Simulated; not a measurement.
How long does CCSD(T) take for C2H3BeNaO?

C2H3BeNaO has 8 atoms, and is taken here as neutral and with spin multiplicity 1. A run at the CCSD(T)/def2-TZVP level (162 basis functions) took 57 s, on 2 threads of an Arm Neoverse V1. Every run below took under a minute.

Neighbour distances include: Na–O 1.89 Å, Na–C 2.45 to 2.61 Å, C–O 1.28 Å, C–C 1.36 Å. Single points, run with an electronic-structure code. Each run used 2 threads of an Arm Neoverse V1.

Method     Basis                    Energy (hartree)  Wall time  Notes
r²SCAN-D4  def2-SVP (81 functions)  −329.94971        1.6 s      no search from other starts
HF         STO-3G (32 functions)    −324.66915        0.12 s

No cost ratio is given, since the runs differ in settings.

Another geometry was used too. Neighbour distances include: Na–O 2.14 Å, Na–C 2.46 to 2.56 Å, C–O 1.27 Å, C–C 1.41 Å. Single point, computed with an electronic-structure code. Settings: def2-TZVP (162 functions). CCSD(T) (4 frozen orbitals) took 57 s on 2 threads of an Arm Neoverse V1. Result: energy −329.75099 hartree, correlation energy −0.85577 hartree.

The CCSD(T)/def2-TZVP run was launched with:
    dft run input.yaml --threads 2 --pin off --max-ram 4350MiB --events-out events.jsonl --progress --plain --runs-dir runs

Times are wall-clock times, each measured once on a host shared with other jobs, which makes it rough. The times of the program are those of a development build of December 2026. Unless noted, its times include a search for a lower state from other starts. The results hold for the settings shown, and need not be converged.
